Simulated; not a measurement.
# The cost of calculations on CH2BClF2O

CH2BClF2O (SMILES OC(Cl)B(F)F) has 8 atoms, and is taken here as neutral and with spin multiplicity 1. A run at the CCSD(T)/def2-TZVPP level (225 basis functions) needed 2.9 min, on 4 threads of an Arm Neoverse V1.

Neighbour distances include: C–Cl 1.84 Å, C–O 1.37 Å, B–F 1.31 to 1.32 Å, B–C 1.58 Å. Single points, run with an electronic-structure code. Each one ran with 4 threads of an Arm Neoverse V1.

| Method | Basis | Energy (hartree) | Correlation energy (hartree) | HOMO–LUMO gap (eV) | Dipole (D) | Wall time | Notes |
| --- | --- | --- | --- | --- | --- | --- | --- |
| LDA | def2-TZVPP (225 functions) | −795.64026 | – | 5.25 | – | 1.2 s |  |
| revPBE-D4 | def2-TZVPP (225 functions) | −799.37412 | – | 5.47 | – | 1.9 s |  |
| B97M-V | def2-TZVPP (225 functions) | −799.35123 | – | 6.19 | – | 9.5 s |  |
| r²SCAN-D4 | def2-TZVPP (225 functions) | −799.37054 | – | 6.04 | 2.68 | 4.9 s | also forces |
| CAM-B3LYP-D4 | def2-TZVPP (225 functions) | −799.47202 | – | 10.44 | – | 3.3 s |  |
| HSE06-D4 | def2-TZVPP (225 functions) | −799.03573 | – | 7.11 | – | 3.1 s |  |
| PBE0-D4 | def2-TZVPP (225 functions) | −799.05852 | – | 7.90 | – | 2.8 s |  |
| B2PLYP | def2-TZVPP (225 functions) | −799.21624 | – | – | – | 5.5 s | 10 frozen orbitals |
| MP2 | def2-QZVPP (415 functions) | −798.55510 | −1.28382 | – | – | 18 s | 10 frozen orbitals |
| RPA@PBE | def2-TZVPP (225 functions) | −798.98903 | −1.81745 | – | – | 4.9 s | 10 frozen orbitals |
| CCSD(T) | def2-TZVPP (225 functions) | −798.49202 | −1.24856 | – | – | 2.9 min | 10 frozen orbitals |

On like hardware and at like settings, B2PLYP/def2-TZVPP took about 4.6 times as long as LDA/def2-TZVPP, RPA@PBE/def2-TZVPP about 4.1 times and CCSD(T)/def2-TZVPP about 140 times. No ratio to LDA/def2-TZVPP is drawn for r²SCAN-D4/def2-TZVPP or MP2/def2-QZVPP, since the runs differ in settings.

The CCSD(T)/def2-TZVPP run was launched with `dft run in.yaml --threads 4 --pin off --events-out ev --progress --plain --max-ram 10444MiB`.

Each time is the wall time of a single run on a shared host, where other jobs can slow it. The program was a development build of December 2026, and later builds may differ in speed. Unless noted, its times include a search for a lower state from other starts. The results hold for the settings shown, and need not be converged.
